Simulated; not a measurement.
# CrH8O4F2: results and run times by method

CrH8O4F2 has 15 atoms, and is taken here with a charge of −1 and with spin multiplicity 4, which need not be its ground state. A run at the PBE0-D4/def2-TZVPD level (360 basis functions) finished in 21 s, on 4 threads of an Intel Xeon 6975P-C (Granite Rapids). Every run below took under a minute.

Neighbour distances: Cr–F 1.94 Å, Cr–O 2.16 to 2.28 Å, O–H 0.97 to 0.99 Å. Single points, computed with an electronic-structure code. Settings: def2-TZVPD (360 functions); unrestricted; no search from other starts. Each one ran with 4 threads of an Intel Xeon 6975P-C (Granite Rapids).

| Method | Energy (hartree) | Wall time | Notes |
| --- | --- | --- | --- |
| PBE-D4 | −1549.54028 | 7.5 s | started from an earlier run |
| r²SCAN-D4 | −1550.02536 | 13 s | started from an earlier run |
| PBE0-D4 | −1549.55159 | 21 s |  |

No ratio to PBE-D4 is drawn for r²SCAN-D4 or PBE0-D4, because of different settings or a start from an earlier run. The highest filled level lies above zero in at least one run, where the extra charge is then held only by the finite basis. ⟨S²⟩ of the unrestricted determinant reaches 4.73, against 3.75 for a pure spin state.

The PBE0-D4 run was launched with `dft run in.yaml --threads 4 --pin off --events-out ev --progress --plain --max-ram 8704MiB`.

Times are wall-clock times, each measured once on a host shared with other jobs, which makes it rough. The program was a development build of December 2026, and later builds may differ in speed. The results hold for the settings shown, and need not be converged.
